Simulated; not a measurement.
# NiN2H8 at 11 levels of theory: results, times and hardware

NiN2H8 has 11 atoms, and is taken here as neutral and with spin multiplicity 1. A run at the CCSD(T)/def2-TZVP level (155 basis functions) took 28 s, on 2 threads of an Intel Xeon 6975P-C (Granite Rapids), building on an earlier run. Every run below took under a minute.

Neighbour distances: Ni–N 1.92 Å, Ni–H 1.56 Å, N–H 1.02 Å. Single points, computed with an electronic-structure code. Settings: def2-TZVP (155 functions); no search from other starts; started from an earlier run.

| Method | Energy (hartree) | Correlation energy (hartree) | HOMO–LUMO gap (eV) | Wall time | Hardware | Notes |
| --- | --- | --- | --- | --- | --- | --- |
| LDA | −1619.11357 | – | 2.04 | 0.85 s | 2 threads, Intel Xeon 6975P-C (Granite Rapids) |  |
| PBE-D4 | −1622.33941 | – | 2.00 | 1.4 s | 2 threads, Intel Xeon 6975P-C (Granite Rapids) |  |
| B97M-V | −1622.36603 | – | 2.44 | 4.6 s | 2 threads, Intel Xeon 6975P-C (Granite Rapids) |  |
| r²SCAN-D4 | −1622.63075 | – | 2.40 | 4.2 s | 2 threads, Intel Xeon Platinum 8259CL (Cascade Lake) |  |
| HF | −1620.36557 | – | 11.20 | 2.4 s | 2 threads, Intel Xeon 6975P-C (Granite Rapids) |  |
| B3LYP-D4 | −1622.76391 | – | 4.47 | 1.8 s | 2 threads, Intel Xeon 6975P-C (Granite Rapids) |  |
| PBE0-D4 | −1622.32203 | – | 5.16 | 2.1 s | 2 threads, Intel Xeon 6975P-C (Granite Rapids) |  |
| ωB97M-V | −1622.53683 | – | 8.97 | 5.5 s | 2 threads, Intel Xeon 6975P-C (Granite Rapids) |  |
| PBE-QIDH | −1622.10415 | – | – | 3.5 s | 2 threads, Intel Xeon 6975P-C (Granite Rapids) | 7 frozen orbitals |
| RPA@PBE | −1621.94541 | −1.71763 | – | 3.0 s | 2 threads, Intel Xeon 6975P-C (Granite Rapids) | 7 frozen orbitals |
| CCSD(T) | −1621.52649 | −1.16092 | – | 28 s | 2 threads, Intel Xeon 6975P-C (Granite Rapids) | 7 frozen orbitals |

No ratio to PBE-D4 is drawn for the higher levels, because of different hardware or a start from an earlier run. The T1 diagnostic reaches 0.046, so coupled cluster is less dependable here than usual.

The CCSD(T) run was launched with `dft run in.yaml --threads 2 --pin off --events-out ev --progress --plain --max-ram 4352MiB`.

Times are wall-clock times, each measured once on a shared host, where other jobs can slow it. The program was a development build of December 2026, and later builds may differ in speed. The results hold for the settings shown, and need not be converged.
